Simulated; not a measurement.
# Timings for C5H5GeNS: r²SCAN, CCSD(T) and more

C5H5GeNS (SMILES C#Cc1nc[c]([GeH3])s1) has 13 atoms, and is taken here as neutral and with spin multiplicity 1. A run at the CCSD(T)/def2-SVP level (159 basis functions) took 84 s, on 2 threads of an Arm Neoverse V2. Every run below took under five minutes.

Neighbour distances include: Ge–C 1.94 Å, C–S 1.72 to 1.75 Å, C–N 1.31 to 1.36 Å, C–C 1.21 to 1.42 Å. Single points, run with an electronic-structure code. Each run used 2 threads of an Arm Neoverse V2.

| Method | Basis | Energy (hartree) | Correlation energy (hartree) | Wall time | Notes |
| --- | --- | --- | --- | --- | --- |
| MP2 | def2-TZVPP (346 functions) | −2721.01033 | −1.40338 | 20 s | 20 frozen orbitals |
| CCSD(T) | def2-SVP (159 functions) | −2720.17735 | −1.25150 | 84 s | 20 frozen orbitals |

No cost ratio is given, since the runs differ in settings.

Another geometry was used too. Neighbour distances include: Ge–C 1.93 Å, C–S 1.73 to 1.77 Å, C–N 1.29 to 1.34 Å, C–C 1.20 to 1.40 Å. Single point, computed with an electronic-structure code. Settings: def2-SVP (159 functions); no search from other starts. r²SCAN-D4 took 3.9 s on 2 threads of an Arm Neoverse V2. Result: energy −2722.65786 hartree, HOMO–LUMO gap 3.79 eV.

The CCSD(T)/def2-SVP run was launched with `dft run input.yaml --threads 2 --pin off --max-ram 5220MiB --events-out events.jsonl --progress --plain --runs-dir runs`.

Each time is the wall time of a single run on a shared host, where other jobs can slow it. The times of the program are those of a development build of December 2026. Unless noted, its times include a search for a lower state from other starts. The results hold for the settings shown, and need not be converged.
